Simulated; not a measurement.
# C2H3BrSi at 11 levels of theory: results, times and hardware

C2H3BrSi (SMILES BrC1=C[SiH2]1) has 7 atoms, and is taken here as neutral and with spin multiplicity 1. A run at the CCSD(T)/def2-TZVPP level (194 basis functions) took 73 s, on 2 threads of an Arm Neoverse V2. Every run below took under five minutes.

Neighbour distances include: C–Br 1.86 Å, Si–C 1.80 to 1.82 Å, C–C 1.32 Å, Si–H 1.48 Å. Single points, computed with an electronic-structure code. Each one ran with 2 threads of an Arm Neoverse V2.

| Method | Basis | Energy (hartree) | Correlation energy (hartree) | HOMO–LUMO gap (eV) | Dipole (D) | Wall time | Notes |
| --- | --- | --- | --- | --- | --- | --- | --- |
| BLYP-D4 | def2-TZVPP (194 functions) | −2941.63183 | – | 4.81 | – | 2.1 s |  |
| revPBE-D4 | def2-TZVPP (194 functions) | −2941.34645 | – | 4.86 | – | 1.9 s |  |
| B97M-V | def2-TZVPP (194 functions) | −2941.09707 | – | 5.37 | – | 10 s |  |
| r²SCAN-D4 | def2-TZVPP (194 functions) | −2941.54081 | – | 5.32 | 1.38 | 4.8 s | also forces |
| BHLYP-D4 | def2-TZVPP (194 functions) | −2941.57472 | – | 8.81 | – | 3.2 s |  |
| HSE06-D4 | def2-TZVPP (194 functions) | −2941.11067 | – | 6.11 | – | 3.4 s |  |
| PBE0-D4 | def2-TZVPP (194 functions) | −2941.11745 | – | 6.88 | – | 2.9 s |  |
| PBE-QIDH | def2-TZVPP (194 functions) | −2940.70210 | – | – | – | 5.5 s | 16 frozen orbitals |
| MP2 | def2-QZVPP (363 functions) | −2939.90372 | −1.05064 | – | – | 17 s | 16 frozen orbitals |
| RPA@PBE | def2-TZVPP (194 functions) | −2939.86951 | −1.12963 | – | – | 4.4 s | 16 frozen orbitals |
| CCSD(T) | def2-TZVPP (194 functions) | −2939.55551 | −0.76405 | – | – | 73 s | 16 frozen orbitals |

With matching settings and hardware, PBE-QIDH/def2-TZVPP took about 2.6 times as long as BLYP-D4/def2-TZVPP, RPA@PBE/def2-TZVPP about 2.1 times and CCSD(T)/def2-TZVPP about 35 times. No ratio to BLYP-D4/def2-TZVPP is drawn for r²SCAN-D4/def2-TZVPP or MP2/def2-QZVPP, since the runs differ in settings.

The CCSD(T)/def2-TZVPP run was launched with `dft run in.yaml --threads 2 --pin off --events-out ev --progress --plain --max-ram 4352MiB`.

Each time is the wall time of a single run on a shared host, where other jobs can slow it. The program was a development build of December 2026, and later builds may differ in speed. Unless noted, its times include a search for a lower state from other starts. The results hold for the settings shown, and need not be converged.
